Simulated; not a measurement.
# Os4 at 7 levels of theory: results, times and hardware

Os4 has 4 atoms, and is taken here with a charge of +1 and with spin multiplicity 2. A run at the RPA@PBE/def2-TZVP level (160 basis functions) took 19 s, on 4 threads of an Arm Neoverse V1, building on an earlier run. Every run below took under five minutes.

Neighbour distances: Os–Os 2.26 to 3.21 Å. Single points, computed with an electronic-structure code. Settings: def2-TZVP (160 functions); unrestricted; no search from other starts; core potential; started from an earlier run. Hardware for each run: 4 threads of an Arm Neoverse V1.

| Method | Energy (hartree) | Correlation energy (hartree) | Wall time | Notes |
| --- | --- | --- | --- | --- |
| PBE-D4 | −362.69894 | – | 19 s |  |
| r²SCAN-D4 | −362.63383 | – | 45 s | also forces |
| HSE06-D4 | −362.36928 | – | 26 s |  |
| PBE0-D4 | −362.36556 | – | 30 s |  |
| ωB97M-V | −361.93808 | – | 2.1 min |  |
| MP2 | −360.71093 | −1.69148 | 14 s | no frozen orbitals |
| RPA@PBE | −361.21217 | −2.52577 | 19 s | no frozen orbitals |

No ratio to PBE-D4 is drawn for the higher levels, because of different settings or a start from an earlier run. ⟨S²⟩ of the unrestricted determinant reaches 5.32, against 0.75 for a pure spin state.

The RPA@PBE run was launched with `dft run in.yaml --threads 4 --pin off --events-out ev --progress --plain --max-ram 3916MiB`.

Times are wall-clock times, each measured once on a host shared with other jobs, which makes it rough. The times of the program are those of a development build of December 2026. Results belong to these settings; their convergence is not shown here.
